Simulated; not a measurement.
# How long does r²SCAN take for CH6BLiOSi?

CH6BLiOSi has 11 atoms, and is taken here as neutral and with spin multiplicity 1. A run at the r²SCAN-D4/def2-SVP level (99 basis functions) took 2.0 s, on 2 threads of an Intel Xeon at 2.7 GHz. Every run below took under ten seconds.

Neighbour distances include: Si–O 1.72 Å, Si–C 1.92 Å, Li–Si 2.45 Å, B–O 1.28 Å. Single points, run with an electronic-structure code. Each run used 2 threads of an Intel Xeon at 2.7 GHz.
- r²SCAN-D4 (def2-SVP, 99 functions; no search from other starts): 2.0 s; energy −438.54014 hartree
- HF (STO-3G, 35 functions): 0.35 s; energy −432.14079 hartree

No cost ratio is given, since the runs differ in settings.

The r²SCAN-D4/def2-SVP run was launched with `dft run input.yaml --threads 2 --pin off --max-ram 4350MiB --events-out events.jsonl --progress --plain --runs-dir runs`.

Times are wall-clock times, each measured once on a host shared with other jobs, which makes it rough. The times of the program are those of a development build of December 2026. Unless noted, its times include a search for a lower state from other starts. The results hold for the settings shown, and need not be converged.
